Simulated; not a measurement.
GeSi2NH at 2 levels of theory: results, times and hardware

GeSi2NH (SMILES [Si]1[N]2[GeH]=[Si]12) has 5 atoms, and is taken here as neutral and with spin multiplicity 1. A run at the r²SCAN-D4/def2-SVP level (87 basis functions) needed 1.2 s, on 2 threads of an Intel Xeon Platinum 8375C (Ice Lake).

Neighbour distances include: Ge–Si 2.53 Å, Ge–N 1.88 Å, Si–Si 2.32 Å, Si–N 1.70 to 1.79 Å. Single points, computed with an electronic-structure code. Hardware for each run: 2 threads of an Intel Xeon Platinum 8375C (Ice Lake).

Method     Basis                    Energy (hartree)  HOMO–LUMO gap (eV)  Wall time  Notes
r²SCAN-D4  def2-SVP (87 functions)  −2710.71404       2.29                1.2 s      no search from other starts
HF         STO-3G (42 functions)    −2677.16979       –                   0.28 s

No ratio is drawn from the two times, since the runs differ in settings.

The r²SCAN-D4/def2-SVP run was launched with:
    dft run input.yaml --threads 2 --pin off --max-ram 4350MiB --events-out events.jsonl --progress --plain --runs-dir runs

Each time is the wall time of a single run on a shared host, where other jobs can slow it. The times of the program are those of a development build of December 2026. Unless noted, its times include a search for a lower state from other starts. The results hold for the settings shown, and need not be converged.
